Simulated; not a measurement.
What PBE and HSE06 cost for Ga47N48H

The system is a supercell of composition Ga47N48H with a charge of −2 per cell. A run at the HSE06 level (96 atoms, 1×1×1 shifted k mesh) finished in 33 s, on one NVIDIA H100 GPU and 4 threads of an AMD EPYC 7R13 (Zen 3), building on an earlier run. Every run below took under a minute.

Cell: 96 atoms, edges of 11.150, 11.150 and 10.487 Å, angles of 90°, 90° and 120°, 11.76 Å³ per atom. Single points with forces, computed with an electronic-structure code. Settings: a 1×1×1 shifted k mesh; no spin polarisation. Hardware for each run: one NVIDIA H100 GPU and 4 threads of an AMD EPYC 7R13 (Zen 3).

Method  Basis                         Gap (eV)  Largest force (eV/Å)  Wall time  Notes
PBE     PAW (an earlier set), 420 eV  2.37      0.025                 6.1 s      started from an earlier run
r²SCAN  PAW (an earlier set), 500 eV  2.76      0.271                 5.7 s
HSE06   PAW (an earlier set), 420 eV  3.63      0.360                 33 s       started from an earlier run; also populations and analysis of states

No ratio to PBE is drawn for r²SCAN or HSE06, since the runs differ in settings. From PBE to HSE06 the gap goes from 2.37 to 3.63 eV.

Times are wall-clock times, each measured once on a host shared with other jobs, which makes it rough. Other jobs may have used the GPU too. The times of the program are those of a development build of December 2026. Gaps lie between the cell's highest filled and lowest empty level on the k mesh. The results hold for the settings shown, and need not be converged.
